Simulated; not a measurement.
# How long does r²SCAN take for LiAlGeSiH2?

LiAlGeSiH2 has 6 atoms, and is taken here as neutral and with spin multiplicity 1. A run at the r²SCAN-D4/def2-SVP level (87 basis functions) took 1.9 s, on 2 threads of an Arm Neoverse V1. Every run below took under ten seconds.

Neighbour distances include: Ge–Si 2.31 Å, Al–Ge 2.46 Å, Li–Ge 2.57 Å, Al–Si 2.49 Å. Single points, run with an electronic-structure code. Hardware for each run: 2 threads of an Arm Neoverse V1.
- r²SCAN-D4 (def2-SVP, 87 functions; no search from other starts): 1.9 s; energy −2617.11765 hartree
- HF (STO-3G, 43 functions): 0.38 s; energy −2584.78608 hartree

No cost ratio is given, since the runs differ in settings.

The r²SCAN-D4/def2-SVP run was launched with `dft run input.yaml --threads 2 --pin off --max-ram 4350MiB --events-out events.jsonl --progress --plain --runs-dir runs`.

Times are wall-clock times, each measured once on a shared host, where other jobs can slow it. The program was a development build of December 2026, and later builds may differ in speed. Unless noted, its times include a search for a lower state from other starts. Results belong to these settings; their convergence is not shown here.
